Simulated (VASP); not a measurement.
Timings for Li3Rh: LDA and r²SCAN

The system is a crystal of composition Li3Rh. A relaxation of cell and atoms at the r²SCAN level (4 atoms, 6×6×6 k mesh) finished in 16 min in VASP, with 1 MPI rank on an AMD EPYC 9R14 (Zen 4).

Starting cell: 4 atoms, space group Pm-3m, edges of 4.100 Å, angles of 90°, 17.23 Å³ per atom. Relaxations of cell and atoms, run with VASP 6.6.1. Settings: no spin polarisation.

Method  Basis                       k mesh    Relaxed volume (Å³/atom)  Gap (eV)  Wall time  Hardware
LDA     PAW (Li_sv, Rh_pv), 750 eV  11×11×11  25.63                     none      5.8 min    1 MPI rank, Intel Xeon
r²SCAN  PAW (Li_sv, Rh_pv), 830 eV  6×6×6     26.57                     none      16 min     1 MPI rank, AMD EPYC 9R14 (Zen 4)

No cost ratio is given, since the runs differ in hardware and settings. The time of r²SCAN includes a first relaxation with PBE, which took 90 s.

Each step of the r²SCAN run was launched with:
    mpirun -np 1 vasp_std > vasp.out

Each time is the wall time of a single run on a host shared with other jobs, which makes it rough. Results belong to these settings; their convergence is not shown here.
